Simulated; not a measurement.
# Sn16SbSe15: results and run times by method

The system is a supercell of composition Sn16SbSe15 with a charge of −1 per cell. A run at the HSE06 level (32 atoms, 1×1×1 shifted k mesh) needed 20 s, on one NVIDIA H100 GPU and 2 threads of an AMD EPYC 7R13 (Zen 3), building on an earlier run.

Cell: 32 atoms, edges of 11.812, 8.416 and 9.117 Å, angles of 90°, 28.32 Å³ per atom. Single points with forces, computed with an electronic-structure code. Settings: a 1×1×1 shifted k mesh; no spin polarisation. Each run used one NVIDIA H100 GPU and 2 threads of an AMD EPYC 7R13 (Zen 3).

| Method | Basis | Gap (eV) | Largest force (eV/Å) | Wall time | Notes |
| --- | --- | --- | --- | --- | --- |
| PBE | PAW (an earlier set), 550 eV | 1.38 | 0.017 | 6.0 s |  |
| r²SCAN | PAW (an earlier set), 500 eV | 1.61 | 0.242 | 7.5 s |  |
| HSE06 | PAW (an earlier set), 420 eV | – | 0.234 | 20 s | started from an earlier run; also populations and analysis of states |

No ratio to PBE is drawn for r²SCAN or HSE06, since the runs differ in settings. At one k point in this cell, the results of HSE06 may be off.

Times are wall-clock times, each measured once on a shared host, where other jobs can slow it. Other jobs may have used the GPU too. The program was a development build of December 2026, and later builds may differ in speed. Gaps lie between the cell's highest filled and lowest empty level on the k mesh. The 1×1×1 mesh is coarse, and a denser one would cost more. The results hold for the settings shown, and need not be converged.
